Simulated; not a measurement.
C3H8N2Si: results and run times by method

C3H8N2Si (SMILES [SiH3]N1CCC=N1) has 14 atoms, and is taken here as neutral and with spin multiplicity 1. A run at the r²SCAN-D4/def2-SVP level (128 basis functions) finished in 2.1 s, on 2 threads of an Intel Xeon at 2.7 GHz. Every run below took under ten seconds.

Neighbour distances include: Si–N 1.73 Å, N–N 1.35 Å, C–N 1.27 to 1.47 Å, C–C 1.51 to 1.53 Å. Single points, computed with an electronic-structure code. Each run used 2 threads of an Intel Xeon at 2.7 GHz.

Method     Basis                     Energy (hartree)  Wall time  Notes
r²SCAN-D4  def2-SVP (128 functions)  −517.67234        2.1 s      no search from other starts
HF         STO-3G (42 functions)     −509.95164        0.34 s

No cost ratio is given, since the runs differ in settings.

The r²SCAN-D4/def2-SVP run was launched with:
    dft run input.yaml --threads 2 --pin off --max-ram 4350MiB --events-out events.jsonl --progress --plain --runs-dir runs

Each time is the wall time of a single run on a shared host, where other jobs can slow it. The times of the program are those of a development build of December 2026. Unless noted, its times include a search for a lower state from other starts. The results hold for the settings shown, and need not be converged.
